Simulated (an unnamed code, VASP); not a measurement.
How long does r²SCAN take for Ti2BSi?

The system is a crystal of composition Ti2BSi. A relaxation of cell and atoms at the r²SCAN level (8 atoms, 6×6×2 k mesh) needed 42 min in VASP, with 1 MPI rank on an AMD EPYC (Zen 5).

Starting cell: 8 atoms, space group P6_3/mmc, edges of 3.047, 3.047 and 13.683 Å, angles of 90°, 90° and 120°, 13.75 Å³ per atom. Relaxation of cell and atoms, run with VASP 6.6.1. Settings: plane waves to 550 eV with PAW (B, Si, Ti_sv); a 6×6×2 k mesh; no spin polarisation. r²SCAN took 42 min with 1 MPI rank on an AMD EPYC (Zen 5). Result: relaxed volume 13.94 Å³/atom, no gap.

The time of r²SCAN includes a first relaxation with PBE, which took 6.8 min.

Starting cell: 8 atoms, space group P6_3/mmc, edges of 3.030, 3.030 and 13.601 Å, angles of 90°, 90° and 120°, 13.52 Å³ per atom. Relaxation of cell and atoms, computed with the unnamed code. Settings: plane waves to 420 eV with PAW; a 6×6×2 k mesh; no spin polarisation; PBEsol. Result: relaxed volume 13.57 Å³/atom, no gap.

Each step of the r²SCAN run was launched with:
    mpirun -np 1 vasp_std > vasp.out

Times are wall-clock times, each measured once on a shared host, where other jobs can slow it. Results belong to these settings; their convergence is not shown here.
